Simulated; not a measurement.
# What LDA and CCSD(T) cost for C2H8Cl2Ga2

C2H8Cl2Ga2 (SMILES [CH3][GaH-]1[Cl+][GaH-]([CH3])[Cl+]1) has 14 atoms, and is taken here as neutral and with spin multiplicity 1. A run at the CCSD(T)/def2-SVP level (168 basis functions) took 44 s, on 4 threads of an Intel Xeon Platinum 8259CL (Cascade Lake). Every run below took under a minute.

Neighbour distances: Ga–Cl 2.37 Å, Ga–C 1.95 Å, Ga–H 1.56 Å, C–H 1.09 Å. Single points, computed with an electronic-structure code. Hardware for each run: 4 threads of an Intel Xeon Platinum 8259CL (Cascade Lake).

| Method | Basis | Energy (hartree) | Correlation energy (hartree) | HOMO–LUMO gap (eV) | Wall time | Notes |
| --- | --- | --- | --- | --- | --- | --- |
| LDA | def2-TZVPP (354 functions) | −4841.52627 | – | 5.36 | 3.3 s |  |
| BLYP-D4 | def2-TZVPP (354 functions) | −4851.43922 | – | 5.54 | 4.9 s |  |
| B97M-V | def2-TZVPP (354 functions) | −4850.37373 | – | 6.18 | 17 s |  |
| r²SCAN-D4 | def2-TZVPP (354 functions) | −4851.21779 | – | 6.21 | 11 s | also forces |
| HSE06-D4 | def2-TZVPP (354 functions) | −4850.42122 | – | 6.85 | 12 s |  |
| LC-ωPBE | def2-TZVPP (354 functions) | −4850.54742 | – | 12.41 | 7.5 s |  |
| PBE0-D4 | def2-TZVPP (354 functions) | −4850.44398 | – | 7.62 | 11 s |  |
| PBE-QIDH | def2-TZVPP (354 functions) | −4849.58810 | – | – | 17 s | 30 frozen orbitals |
| MP2 | def2-TZVPP (354 functions) | −4847.31001 | −1.21544 | – | 13 s | 30 frozen orbitals |
| RPA@PBE | def2-TZVPP (354 functions) | −4847.97025 | −1.98061 | – | 14 s | 30 frozen orbitals |
| CCSD(T) | def2-SVP (168 functions) | −4846.27580 | −1.07665 | – | 44 s | 30 frozen orbitals |

At the same numerical settings on the same kind of machine, PBE-QIDH/def2-TZVPP took about 5.2 times as long as LDA/def2-TZVPP, MP2/def2-TZVPP about 4.0 times and RPA@PBE/def2-TZVPP about 4.1 times. No ratio to LDA/def2-TZVPP is drawn for r²SCAN-D4/def2-TZVPP or CCSD(T)/def2-SVP, since the runs differ in settings.

The CCSD(T)/def2-SVP run was launched with `dft run in.yaml --threads 4 --pin off --events-out ev --progress --plain --max-ram 11315MiB`.

Times are wall-clock times, each measured once on a shared host, where other jobs can slow it. The times of the program are those of a development build of December 2026. Unless noted, its times include a search for a lower state from other starts. The results hold for the settings shown, and need not be converged.
